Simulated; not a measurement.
How long does PBE0 take for CAlCl2N?

CAlCl2N has 5 atoms, and is taken here with a charge of −1 and with spin multiplicity 2. A run at the PBE0-D4/def2-TZVPD level (209 basis functions) took 6.5 s, on 4 threads of an Arm Neoverse V1, building on an earlier run. Every run below took under a minute.

Neighbour distances: Al–Cl 2.08 Å, Al–C 1.92 Å, C–N 1.17 Å. Single points, computed with an electronic-structure code. Settings: def2-TZVPD (209 functions); unrestricted; no search from other starts; started from an earlier run. Each one ran with 4 threads of an Arm Neoverse V1.

Method     Energy (hartree)  Wall time
PBE-D4     −1255.31486       4.2 s
r²SCAN-D4  −1255.79735       10 s
PBE0-D4    −1255.40672       6.5 s

No ratio to PBE-D4 is drawn for r²SCAN-D4 or PBE0-D4, because of a start from an earlier run. The highest filled level lies above zero in at least one run, where the extra charge is then held only by the finite basis.

The PBE0-D4 run was launched with:
    dft run in.yaml --threads 4 --pin off --events-out ev --progress --plain --max-ram 3916MiB

Times are wall-clock times, each measured once on a shared host, where other jobs can slow it. The times of the program are those of a development build of December 2026. Results belong to these settings; their convergence is not shown here.
